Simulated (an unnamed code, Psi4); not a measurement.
Timings for SnN2H6: CCSD(T) and more

SnN2H6 (SMILES [NH2][SnH2][NH2]) has 9 atoms, and is taken here as neutral and with spin multiplicity 1. A run at the CCSD(T)/def2-TZVPP level (196 basis functions) finished in 16 s in the unnamed code, on 4 threads of an AMD EPYC 9R45 (Zen 5).

Neighbour distances: Sn–N 2.02 Å, Sn–H 1.71 Å, N–H 1.01 Å. Single points, run with the unnamed code. Settings: core potential. Each one ran with 4 threads of an AMD EPYC 9R45 (Zen 5).

Method     Basis                       Energy (hartree)  Correlation energy (hartree)  HOMO–LUMO gap (eV)  Dipole (D)  Wall time  Notes
BLYP-D4    def2-TZVPP (196 functions)  −327.37237        –                             4.89                –           0.45 s
revPBE-D4  def2-TZVPP (196 functions)  −327.48523        –                             5.00                –           0.50 s
B97M-V     def2-TZVPP (196 functions)  −327.44530        –                             5.49                –           1.6 s
r²SCAN-D4  def2-TZVPP (196 functions)  −327.47788        –                             5.70                0.85        0.95 s     also forces
BHLYP-D4   def2-TZVPP (196 functions)  −327.32649        –                             9.01                –           0.65 s
HSE06-D4   def2-TZVPP (196 functions)  −327.32961        –                             6.33                –           0.70 s
PBE0-D4    def2-TZVPP (196 functions)  −327.33782        –                             7.09                –           0.60 s
PBE-QIDH   def2-TZVPP (196 functions)  −327.12549        –                             –                   –           1.2 s      6 frozen orbitals
MP2        def2-QZVPP (376 functions)  −326.81511        −1.01931                      –                   –           3.2 s      6 frozen orbitals
RPA@PBE    def2-TZVPP (196 functions)  −326.94048        −1.19697                      –                   –           1.2 s      6 frozen orbitals
CCSD(T)    def2-TZVPP (196 functions)  −326.60782        −0.82023                      –                   –           16 s       6 frozen orbitals

With matching settings and hardware, PBE-QIDH/def2-TZVPP took about 0.81 times as long as B97M-V/def2-TZVPP, RPA@PBE/def2-TZVPP about 0.81 times and CCSD(T)/def2-TZVPP about 10 times. A ratio under one can come from fewer iterations or a quieter host. No ratio to B97M-V/def2-TZVPP is drawn for the other higher levels, because of different settings or a very short run.

Neighbour distances: Sn–N 2.02 Å, Sn–H 1.71 Å, N–H 1.01 Å. Single points, run with Psi4 1.11. Settings: density fitting; core potential. Each one ran with 2 threads of an Intel Xeon 6975P-C (Granite Rapids).

Method     Basis                       Energy (hartree)  Correlation energy (hartree)  HOMO–LUMO gap (eV)  Dipole (D)  Notes
PBE-D4     def2-TZVPP (196 functions)  −327.31982        –                             4.97                0.77
r²SCAN-D4  def2-TZVPP (196 functions)  −327.47808        –                             5.70                0.86
ωB97M-V    def2-TZVPP (196 functions)  −327.35667        –                             10.81               1.03
MP2        def2-QZVPP (376 functions)  −326.81473        −1.01904                      –                   –           6 frozen orbitals; density fitting for correlation
CCSD(T)    def2-TZVPP (196 functions)  −326.60807        −0.82057                      –                   –           6 frozen orbitals; density fitting for correlation

No ratio to PBE-D4/def2-TZVPP is drawn for the higher levels, since the runs differ in settings.

The CCSD(T)/def2-TZVPP (unnamed code) run was launched with:
    dft run in.yaml --threads 4 --pin off --events-out ev --progress --plain --max-ram 10444MiB

Times are wall-clock times, each measured once on a shared host, where other jobs can slow it. The unnamed code was a development build of December 2026, and later builds may differ in speed. Unless noted, its times include a search for a lower state from other starts. Results belong to these settings; their convergence is not shown here.
